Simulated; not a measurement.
Timings for NSF3: HF and r²SCAN

NSF3 has 5 atoms, and is taken here as neutral and with spin multiplicity 1. A run at the r²SCAN-D4/def2-SVP level (74 basis functions) took 2.9 s, on 2 threads of an Intel Xeon at 2.5 GHz (Skylake/Cascade Lake).

Neighbour distances: S–F 1.75 Å, N–S 1.42 Å, F–F 1.40 Å. No bond of normal length joins F2 and NSF, which come within 3.30 Å. Single points, run with an electronic-structure code. Each one ran with 2 threads of an Intel Xeon at 2.5 GHz (Skylake/Cascade Lake).

Method     Basis                    Energy (hartree)  Wall time  Notes
r²SCAN-D4  def2-SVP (74 functions)  −751.62041        2.9 s      no search from other starts
HF         STO-3G (29 functions)    −740.73274        0.80 s

No ratio is drawn from the two times, since the runs differ in settings.

The r²SCAN-D4/def2-SVP run was launched with:
    dft run input.yaml --threads 2 --pin off --max-ram 4350MiB --events-out events.jsonl --progress --plain --runs-dir runs

Each time is the wall time of a single run on a shared host, where other jobs can slow it. The program was a development build of December 2026, and later builds may differ in speed. Unless noted, its times include a search for a lower state from other starts. The results hold for the settings shown, and need not be converged.
